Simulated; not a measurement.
# How long does r²SCAN take for BP2H6F?

BP2H6F has 10 atoms, and is taken here as neutral and with spin multiplicity 1. A run at the r²SCAN-D4/def2-SVP level (94 basis functions) finished in 5.4 s, on 1 thread of an AMD EPYC (Zen 3). Every run below took under ten seconds.

Neighbour distances include: P–P 2.16 Å, B–P 1.88 Å, B–F 1.31 Å, P–H 1.39 to 1.40 Å. No bond of normal length joins BP2H4F, H and H, which come within 0.79 Å. Single points, computed with an electronic-structure code. Each one ran with 1 thread of an AMD EPYC (Zen 3).
- r²SCAN-D4 (def2-SVP, 94 functions; no search from other starts): 5.4 s; energy −810.58422 hartree
- HF (STO-3G, 34 functions): 0.57 s; energy −799.73297 hartree

No ratio is drawn from the two times, since the runs differ in settings.

The r²SCAN-D4/def2-SVP run was launched with `dft run input.yaml --threads 1 --pin off --max-ram 2610MiB --events-out events.jsonl --progress --plain --runs-dir runs`.

Each time is the wall time of a single run on a shared host, where other jobs can slow it. The program was a development build of December 2026, and later builds may differ in speed. Unless noted, its times include a search for a lower state from other starts. The results hold for the settings shown, and need not be converged.
